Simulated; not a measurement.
# Timings for In4As5H16: PBE, PBE0 and more

In4As5H16 has 25 atoms, and is taken here with a charge of +2 and with spin multiplicity 2. A run at the PBE0-D4/def2-TZVP level (536 basis functions) needed 11 s, on one NVIDIA H100 GPU and 2 threads of an AMD EPYC 7R13 (Zen 3).

Neighbour distances: In–As 2.67 to 2.77 Å, In–H 1.71 Å, As–H 1.51 Å. Single points, run with an electronic-structure code. Settings: def2-TZVP (536 functions); unrestricted; no search from other starts; density fitting; core potential. Each one ran with one NVIDIA H100 GPU and 2 threads of an AMD EPYC 7R13 (Zen 3).
- PBE-D4 (started from an earlier run): 7.0 s; energy −11947.33877 hartree
- BHLYP-D4 (started from an earlier run): 11 s; energy −11948.63265 hartree
- PBE0-D4: 11 s; energy −11947.66724 hartree

No ratio to PBE-D4 is drawn for BHLYP-D4 or PBE0-D4, because of different settings or a start from an earlier run.

The starting geometry is the same as above. Geometry optimisation, run with an electronic-structure code. Settings: def2-SVP (344 functions); unrestricted; no search from other starts; core potential. r²SCAN-D4 took 1.8 min on one NVIDIA H100 GPU and 2 threads of an AMD EPYC 7R13 (Zen 3). Result: energy −11947.87984 hartree.

The PBE0-D4/def2-TZVP run was launched with `dft run in.yaml --threads 2 --pin off --events-out ev --progress --plain --max-ram 22528MiB --backend cuda --devices 0, --max-vram 18GiB`.

Each time is the wall time of a single run on a host shared with other jobs, which makes it rough. Other jobs may have used the GPU too. The program was a development build of December 2026, and later builds may differ in speed. Results belong to these settings; their convergence is not shown here.
